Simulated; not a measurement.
# How long does r²SCAN take for C5H7BS?

C5H7BS (SMILES BCc1ccsc1) has 14 atoms, and is taken here as neutral and with spin multiplicity 1. A run at the r²SCAN-D4/def2-SVP level (137 basis functions) finished in 1.8 s, on 4 threads of an Arm Neoverse V1. Every run below took under ten seconds.

Neighbour distances include: C–S 1.72 Å, C–C 1.35 to 1.50 Å, B–C 1.57 Å, C–H 1.07 to 1.09 Å. Single points, run with an electronic-structure code. Hardware for each run: 4 threads of an Arm Neoverse V1.
- r²SCAN-D4 (def2-SVP, 137 functions; no search from other starts): 1.8 s; energy −617.30331 hartree
- HF (STO-3G, 46 functions): 0.18 s; energy −608.61295 hartree

No ratio is drawn from the two times, since the runs differ in settings.

The r²SCAN-D4/def2-SVP run was launched with `dft run input.yaml --threads 4 --pin off --max-ram 7830MiB --events-out events.jsonl --progress --plain --runs-dir runs`.

Each time is the wall time of a single run on a host shared with other jobs, which makes it rough. The times of the program are those of a development build of December 2026. Unless noted, its times include a search for a lower state from other starts. The results hold for the settings shown, and need not be converged.
